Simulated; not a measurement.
# What wPBEh and revPBE0 cost for C2H5ClGe

C2H5ClGe (SMILES C=[CH][GeH2][Cl]) has 9 atoms, and is taken here as neutral and with spin multiplicity 3, which need not be its ground state. A run at the revPBE0/cc-pVDZ level (98 basis functions) needed 1.3 s, on 4 threads of an Intel Xeon Platinum 8488C (Sapphire Rapids). Every run below took under ten seconds.

Neighbour distances include: Ge–Cl 2.16 Å, Ge–C 1.93 Å, C–C 1.33 Å, Ge–H 1.54 Å. Single points, run with an electronic-structure code. Settings: unrestricted. Each one ran with 4 threads of an Intel Xeon Platinum 8488C (Sapphire Rapids).

| Method | Basis | Energy (hartree) | Wall time |
| --- | --- | --- | --- |
| wPBEh | aug-pcseg-2 (316 functions) | −2615.87576 | 7.5 s |
| revPBE0 | cc-pVDZ (98 functions) | −2616.00320 | 1.3 s |

No cost ratio is given, since the runs differ in settings.

The revPBE0/cc-pVDZ run was launched with `dft run in.yaml --threads 4 --pin off --events-out ev --progress --plain --max-ram 10444MiB`.

Times are wall-clock times, each measured once on a shared host, where other jobs can slow it. The times of the program are those of a development build of December 2026. Unless noted, its times include a search for a lower state from other starts. Results belong to these settings; their convergence is not shown here.
